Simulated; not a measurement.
# SnSi3H9F: results and run times by method

SnSi3H9F has 14 atoms, and is taken here with a charge of +1 and with spin multiplicity 2. A run at the PBE0-DH/def2-mTZVP level (148 basis functions) took 72 s, on 4 threads of an Arm Neoverse V2. Every run below took under five minutes.

Neighbour distances: Sn–Si 2.57 Å, Sn–F 1.95 Å, Si–H 1.49 Å. Single points, run with an electronic-structure code. Each one ran with 4 threads of an Arm Neoverse V2.
- B3LYP5 (x2c-TZVPPall, 343 functions; restricted open-shell): 3.4 min; energy −7151.78158 hartree
- PBE0-DH (def2-mTZVP, 148 functions; 20 frozen orbitals; unrestricted; core potential): 72 s; energy −1187.10539 hartree

No cost ratio is given, since the runs differ in settings.

The PBE0-DH/def2-mTZVP run was launched with `dft run in.yaml --threads 4 --pin off --events-out ev --progress --plain --max-ram 11315MiB`.

Times are wall-clock times, each measured once on a shared host, where other jobs can slow it. The times of the program are those of a development build of December 2026. Unless noted, its times include a search for a lower state from other starts. The results hold for the settings shown, and need not be converged.
